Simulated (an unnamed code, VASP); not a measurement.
# How long does r²SCAN take for VCd3?

The system is a crystal of composition VCd3. A relaxation of cell and atoms at the r²SCAN level (4 atoms, 10×10×10 k mesh) took 7.9 min in the unnamed code, on 1 thread of an Arm Neoverse V1.

Starting cell: 4 atoms, space group Pm-3m, edges of 4.172 Å, angles of 90°, 18.15 Å³ per atom. Relaxation of cell and atoms, run with the unnamed code. Further output: populations. Settings: plane waves to 500 eV with PAW; a 10×10×10 k mesh; spin-polarised. r²SCAN took 7.9 min on 1 thread of an Arm Neoverse V1. Result: relaxed volume 19.65 Å³/atom, no gap, net moment 3.12 μB.

Another cell: 4 atoms, space group Pm-3m, edges of 4.156 Å, angles of 90°, 17.94 Å³ per atom. Single point with populations and fields on a grid, computed with VASP 6.6.1. Settings: plane waves to 500 eV with PAW (Cd, V_sv); a 10×10×10 k mesh; spin-polarised; PBEsol, with 1 MPI rank on an Intel Xeon Platinum 8375C (Ice Lake). Result: no gap, pressure 1.0 GPa, net moment 0.03 μB.

The r²SCAN run was launched with `dft run input.yaml --threads 1 --pin off --max-ram 2560MiB --backend cpu --events-out ev --progress --plain --runs-dir out`.

Each time is the wall time of a single run on a shared host, where other jobs can slow it. The unnamed code was a development build of December 2026, and later builds may differ in speed. With spin, its times can include a search for a lower state. Some runs may not have reached the lowest state. Results belong to these settings; their convergence is not shown here.
